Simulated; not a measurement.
# The cost of calculations on Ag6B

Ag6B has 7 atoms, and is taken here with a charge of −1 and with spin multiplicity 3, which need not be its ground state. A run at the PBE0-D4/def2-TZVPD level (277 basis functions) finished in 87 s, on 4 threads of an Intel Xeon 6975P-C (Granite Rapids). Every run below took under five minutes.

Neighbour distances: Ag–Ag 2.81 to 2.95 Å, Ag–B 2.20 to 2.21 Å. Single points, computed with an electronic-structure code. Settings: def2-TZVPD (277 functions); unrestricted; no search from other starts; core potential. Each one ran with 4 threads of an Intel Xeon 6975P-C (Granite Rapids).

| Method | Energy (hartree) | Wall time | Notes |
| --- | --- | --- | --- |
| PBE-D4 | −907.05044 | 77 s | started from an earlier run |
| PBE0-D4 | −906.89486 | 87 s |  |
| r²SCANh-D4 | −907.15498 | 1.8 min | started from an earlier run |

No ratio to PBE-D4 is drawn for PBE0-D4 or r²SCANh-D4, because of different settings or a start from an earlier run. The highest filled level lies above zero in at least one run, where the extra charge is then held only by the finite basis.

The PBE0-D4 run was launched with `dft run in.yaml --threads 4 --pin off --events-out ev --progress --plain --max-ram 8704MiB`.

Times are wall-clock times, each measured once on a host shared with other jobs, which makes it rough. The program was a development build of December 2026, and later builds may differ in speed. The results hold for the settings shown, and need not be converged.
